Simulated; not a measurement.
# How long does CCSD(T) take for B2H2S2Cl2F2?

B2H2S2Cl2F2 (SMILES F[B-]1(Cl)[SH+][B-](F)(Cl)[SH+]1) has 10 atoms, and is taken here as neutral and with spin multiplicity 1. A run at the CCSD(T)/def2-SVP level (138 basis functions) took 24 s, on 4 threads of an Arm Neoverse V2.

Neighbour distances: B–Cl 1.79 Å, B–S 2.01 Å, B–F 1.34 Å, S–H 1.35 Å. Single points, run with an electronic-structure code. Each run used 4 threads of an Arm Neoverse V2.

| Method | Basis | Energy (hartree) | Correlation energy (hartree) | HOMO–LUMO gap (eV) | Dipole (D) | Wall time | Notes |
| --- | --- | --- | --- | --- | --- | --- | --- |
| BLYP-D4 | def2-TZVPP (320 functions) | −1967.76374 | – | 5.57 | – | 4.7 s |  |
| revPBE-D4 | def2-TZVPP (320 functions) | −1967.43078 | – | 5.65 | – | 4.6 s |  |
| B97M-V | def2-TZVPP (320 functions) | −1967.30285 | – | 6.26 | – | 20 s |  |
| r²SCAN-D4 | def2-TZVPP (320 functions) | −1967.57375 | – | 6.13 | 2.62 | 12 s | also forces |
| HSE06-D4 | def2-TZVPP (320 functions) | −1966.92797 | – | 7.08 | – | 11 s |  |
| LC-ωPBE | def2-TZVPP (320 functions) | −1967.15889 | – | 12.80 | – | 6.5 s |  |
| PBE0-D4 | def2-TZVPP (320 functions) | −1966.96991 | – | 7.86 | – | 10 s |  |
| PBE-QIDH | def2-TZVPP (320 functions) | −1966.59159 | – | – | – | 15 s | 24 frozen orbitals |
| MP2 | def2-TZVPP (320 functions) | −1965.31618 | −1.45366 | – | – | 10 s | 24 frozen orbitals |
| RPA@PBE | def2-TZVPP (320 functions) | −1966.06231 | −2.30079 | – | – | 13 s | 24 frozen orbitals |
| CCSD(T) | def2-SVP (138 functions) | −1964.15086 | −1.17777 | – | – | 24 s | 24 frozen orbitals |

At the same numerical settings on the same kind of machine, PBE-QIDH/def2-TZVPP took about 3.1 times as long as BLYP-D4/def2-TZVPP, MP2/def2-TZVPP about 2.1 times and RPA@PBE/def2-TZVPP about 2.7 times. No ratio to BLYP-D4/def2-TZVPP is drawn for r²SCAN-D4/def2-TZVPP or CCSD(T)/def2-SVP, since the runs differ in settings.

The CCSD(T)/def2-SVP run was launched with `dft run in.yaml --threads 4 --pin off --events-out ev --progress --plain --max-ram 11315MiB`.

Times are wall-clock times, each measured once on a host shared with other jobs, which makes it rough. The program was a development build of December 2026, and later builds may differ in speed. Unless noted, its times include a search for a lower state from other starts. The results hold for the settings shown, and need not be converged.
